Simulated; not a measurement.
# CHFSiSn: results and run times by method

CHFSiSn (SMILES C#[Si][Sn][F]) has 5 atoms, and is taken here as neutral and with spin multiplicity 3, which need not be its ground state. A run at the r²SCAN-D4/def2-SVP level (77 basis functions) took 10 s, on 1 thread of an Arm Neoverse V1. Every run below took under a minute.

Neighbour distances: Sn–Si 2.54 Å, Sn–F 2.08 Å, Si–C 1.77 Å, C–H 1.08 Å. Single points, computed with an electronic-structure code. Settings: unrestricted. Hardware for each run: 1 thread of an Arm Neoverse V1.

| Method | Basis | Energy (hartree) | Wall time | Notes |
| --- | --- | --- | --- | --- |
| r²SCAN-D4 | def2-SVP (77 functions) | −641.99287 | 10 s | no search from other starts; core potential |
| HF | STO-3G (47 functions) | −6384.70560 | 12 s |  |

No cost ratio is given, since the runs differ in settings. ⟨S²⟩ of the unrestricted determinant reaches 3.34, against 2.00 for a pure spin state.

The r²SCAN-D4/def2-SVP run was launched with `dft run input.yaml --threads 1 --pin off --max-ram 2610MiB --events-out events.jsonl --progress --plain --runs-dir runs`.

Times are wall-clock times, each measured once on a host shared with other jobs, which makes it rough. The times of the program are those of a development build of December 2026. Unless noted, its times include a search for a lower state from other starts. Results belong to these settings; their convergence is not shown here.
